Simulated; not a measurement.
# The cost of calculations on C2

C2 has 2 atoms, and is taken here as neutral and with spin multiplicity 5, which need not be its ground state. A run at the RPA@PBE/cc-pVTZ level (60 basis functions) needed 3.5 s, on 1 thread of an Arm Neoverse V1. Every run below took under a minute.

Neighbour distances: C–C 1.30 Å. Single points, run with an electronic-structure code. Settings: cc-pVTZ (60 functions); unrestricted.

| Method | Energy (hartree) | Correlation energy (hartree) | Wall time | Hardware | Notes |
| --- | --- | --- | --- | --- | --- |
| PBE | −75.66308 | – | 2.6 s | 1 thread, Arm Neoverse V1 |  |
| revPBE | −75.75210 | – | 2.6 s | 1 thread, Arm Neoverse V1 |  |
| B97M-V | −75.77045 | – | 11 s | 1 thread, Arm Neoverse V1 |  |
| r²SCAN | −75.72737 | – | 3.8 s | 1 thread, AMD EPYC 7R13 (Zen 3) |  |
| HF | −75.38845 | – | 1.2 s | 1 thread, Arm Neoverse V1 |  |
| B3LYP | −75.76806 | – | 0.75 s | 1 thread, Arm Neoverse V1 |  |
| PBE0 | −75.67023 | – | 0.97 s | 1 thread, AMD EPYC 7R13 (Zen 3) |  |
| ωB97M-V | −75.74024 | – | 1.6 s | 1 thread, AMD EPYC 7R13 (Zen 3) |  |
| B2PLYP | −75.69922 | – | 1.8 s | 1 thread, Arm Neoverse V1 | 2 frozen orbitals |
| RPA@PBE | −75.73631 | −0.37382 | 3.5 s | 1 thread, Arm Neoverse V1 | 2 frozen orbitals |

No ratio to PBE is drawn for the higher levels, because of different hardware or searches for a lower state.

Another geometry was used too. Neighbour distances: C–C 1.25 Å. Single point, run with an electronic-structure code. Settings: 6-31G (18 functions); restricted open-shell. full CI (2 frozen orbitals) took 4.7 s on 1 thread of an Intel Xeon Platinum 8488C (Sapphire Rapids). Result: energy −75.45271 hartree.

The RPA@PBE/cc-pVTZ run was launched with `dft run in.yaml --threads 1 --pin off --events-out ev --progress --plain --max-ram 2393MiB`.

Each time is the wall time of a single run on a host shared with other jobs, which makes it rough. The times of the program are those of a development build of December 2026. Unless noted, its times include a search for a lower state from other starts. Results belong to these settings; their convergence is not shown here.
